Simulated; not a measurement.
# What PBE and B3LYP cost for BSiH3SOF2

BSiH3SOF2 (SMILES OB(F)[SiH](F)S) has 9 atoms, and is taken here as neutral and with spin multiplicity 1. A geometry optimisation at the B3LYP/6-31G level (68 basis functions) needed 1.9 min, on 1 thread of an Arm Neoverse V2. Every run below took under five minutes.

Neighbour distances at the start include: Si–S 2.18 Å, Si–F 1.68 Å, B–Si 1.89 Å, B–F 1.44 Å. Geometry optimisations, computed with an electronic-structure code. Settings: 6-31G (68 functions).
- PBE-D4 (unrestricted): 67 s on 2 threads of an Arm Neoverse V1; energy −988.64078 hartree, dipole 2.44 D
- B3LYP: 1.9 min on 1 thread of an Arm Neoverse V2; energy −989.29247 hartree, dipole 2.41 D

No ratio is drawn from the two times, since the runs differ in hardware and settings.

The B3LYP run was launched with `dft run input.yaml --threads 1 --pin off --max-ram 2048MiB --backend cpu --events-out ev --progress --plain --runs-dir out`.

Times are wall-clock times, each measured once on a shared host, where other jobs can slow it. The program was a development build of December 2026, and later builds may differ in speed. Unless noted, its times include a search for a lower state from other starts. Results belong to these settings; their convergence is not shown here.
